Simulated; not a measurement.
Si2NH9 at 12 levels of theory: results, times and hardware

Si2NH9 has 12 atoms, and is taken here as neutral and with spin multiplicity 1. A run at the CCSD(T)/def2-TZVPP level (241 basis functions) took 70 s, on 4 threads of an Arm Neoverse V1.

Neighbour distances: Si–N 1.72 Å, Si–H 1.48 to 1.49 Å, N–H 1.01 Å. No bond of normal length joins SiNH5 and SiH4, which come within 2.81 Å. The geometry need not be a minimum. Single points, computed with an electronic-structure code. Hardware for each run: 4 threads of an Arm Neoverse V1.

Method     Basis                       Energy (hartree)  Correlation energy (hartree)  HOMO–LUMO gap (eV)  Wall time  Notes
LDA        def2-TZVPP (241 functions)  −636.31476        –                             –                   1.0 s
PBE-D4     def2-TZVPP (241 functions)  −638.80042        –                             –                   1.6 s
B97M-V     def2-TZVPP (241 functions)  −639.02975        –                             –                   6.5 s
r²SCAN-D4  def2-TZVPP (241 functions)  −639.09680        –                             –                   2.9 s
HF         STO-3G (32 functions)       −630.15372        –                             –                   0.10 s
B3LYP-D4   def2-TZVPP (241 functions)  −639.25838        –                             –                   1.9 s
PBE0-D4    def2-TZVPP (241 functions)  −638.87206        –                             7.71                2.2 s
ωB97M-V    def2-TZVPP (241 functions)  −639.09291        –                             –                   6.5 s
PBE-QIDH   def2-TZVPP (241 functions)  −638.69345        –                             –                   3.9 s      11 frozen orbitals
MP2        def2-QZVPP (467 functions)  −638.16323        −0.53394                      –                   23 s       11 frozen orbitals
RPA@PBE    def2-TZVPP (241 functions)  −638.50476        −0.94307                      –                   3.8 s      11 frozen orbitals
CCSD(T)    def2-TZVPP (241 functions)  −638.18314        −0.57567                      –                   70 s       11 frozen orbitals

At the same numerical settings on the same kind of machine, PBE-QIDH/def2-TZVPP took about 2.4 times as long as PBE-D4/def2-TZVPP, RPA@PBE/def2-TZVPP about 2.3 times and CCSD(T)/def2-TZVPP about 43 times. No ratio to PBE-D4/def2-TZVPP is drawn for MP2/def2-QZVPP, since the runs differ in settings.

The CCSD(T)/def2-TZVPP run was launched with:
    dft run in.yaml --threads 4 --pin off --events-out ev --progress --plain --max-ram 9574MiB

Each time is the wall time of a single run on a host shared with other jobs, which makes it rough. The times of the program are those of a development build of December 2026. Unless noted, its times include a search for a lower state from other starts. The results hold for the settings shown, and need not be converged.
